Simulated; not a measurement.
# The cost of calculations on BSiH4F

BSiH4F has 7 atoms, and is taken here as neutral and with spin multiplicity 1. A run at the r²SCAN-D4/def2-SVP level (66 basis functions) finished in 4.3 s, on 1 thread of an Intel Xeon at 2.5 GHz (Skylake/Cascade Lake). Every run below took under ten seconds.

Neighbour distances: Si–F 1.63 Å, Si–H 1.52 Å, B–H 1.17 to 1.18 Å. No bond of normal length joins BH3 and SiHF, which come within 1.61 Å. Single points, computed with an electronic-structure code. Each run used 1 thread of an Intel Xeon at 2.5 GHz (Skylake/Cascade Lake).

| Method | Basis | Energy (hartree) | Wall time | Notes |
| --- | --- | --- | --- | --- |
| r²SCAN-D4 | def2-SVP (66 functions) | −416.25043 | 4.3 s | no search from other starts |
| HF | STO-3G (23 functions) | −410.25786 | 1.0 s |  |

No cost ratio is given, since the runs differ in settings. A busy host probably lengthened the run of r²SCAN-D4/def2-SVP.

The r²SCAN-D4/def2-SVP run was launched with `dft run input.yaml --threads 1 --pin off --max-ram 2610MiB --events-out events.jsonl --progress --plain --runs-dir runs`.

Each time is the wall time of a single run on a host shared with other jobs, which makes it rough. The times of the program are those of a development build of December 2026. Unless noted, its times include a search for a lower state from other starts. Results belong to these settings; their convergence is not shown here.
